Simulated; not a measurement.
# What r²SCAN and CCSD(T) cost for C4H9BOSi

C4H9BOSi (SMILES BO[SiH](C=C)C=C) has 16 atoms, and is taken here as neutral and with spin multiplicity 1. A run at the CCSD(T)/def2-SVP level (147 basis functions) needed 28 s, on 4 threads of an Arm Neoverse V1. Every run below took under a minute.

Neighbour distances include: Si–O 1.69 Å, Si–C 1.87 Å, B–O 1.35 Å, C–C 1.34 Å. Single points, run with an electronic-structure code. Each run used 4 threads of an Arm Neoverse V1.

| Method | Basis | Energy (hartree) | Correlation energy (hartree) | Wall time | Notes |
| --- | --- | --- | --- | --- | --- |
| MP2 | def2-TZVPP (354 functions) | −546.44713 | −1.09554 | 12 s | 11 frozen orbitals |
| CCSD(T) | def2-SVP (147 functions) | −545.94641 | −0.99474 | 28 s | 11 frozen orbitals |

No cost ratio is given, since the runs differ in settings.

Another geometry was used too. Neighbour distances include: Si–O 1.63 Å, Si–C 1.88 to 1.89 Å, B–O 1.31 Å, C–C 1.32 to 1.33 Å. Single point, run with an electronic-structure code. Settings: def2-SVP (147 functions); no search from other starts. r²SCAN-D4 took 2.0 s on 4 threads of an Arm Neoverse V1. Result: energy −546.95848 hartree.

The CCSD(T)/def2-SVP run was launched with `dft run input.yaml --threads 4 --pin off --max-ram 7830MiB --events-out events.jsonl --progress --plain --runs-dir runs`.

Each time is the wall time of a single run on a host shared with other jobs, which makes it rough. The program was a development build of December 2026, and later builds may differ in speed. Unless noted, its times include a search for a lower state from other starts. The results hold for the settings shown, and need not be converged.
